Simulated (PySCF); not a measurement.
# What ωB97X-D and PBE0 cost for C7H17AlF3N

C7H17AlF3N (SMILES CCCC[N+](C)([AlH3-])CC(F)(F)F) has 29 atoms, and is taken here as neutral and with spin multiplicity 1. An NMR calculation at the PBE0/pcSseg-1 level (296 basis functions) needed 1.9 min in PySCF, on 2 threads of an AMD EPYC 7571. Every run below took under five minutes.

Neighbour distances include: Al–N 2.11 Å, C–F 1.33 to 1.34 Å, C–N 1.47 to 1.49 Å, C–C 1.52 Å. NMR calculations, run with PySCF 2.14.0 (with in-house routines). Settings: pcSseg-1 (296 functions); density fitting. Hardware for each run: 2 threads of an AMD EPYC 7571.
- PBE0 (also field gradients): 1.9 min; mean C shielding 132.6 ppm, mean H shielding 28.83 ppm, HOMO–LUMO gap 7.98 eV
- ωB97X-D: 2.3 min; mean C shielding 132.8 ppm, mean H shielding 28.98 ppm, HOMO–LUMO gap 11.60 eV

No ratio is drawn from the two times, since the runs differ in settings.

Each time is the wall time of a single run on a shared host, where other jobs can slow it. The results hold for the settings shown, and need not be converged.
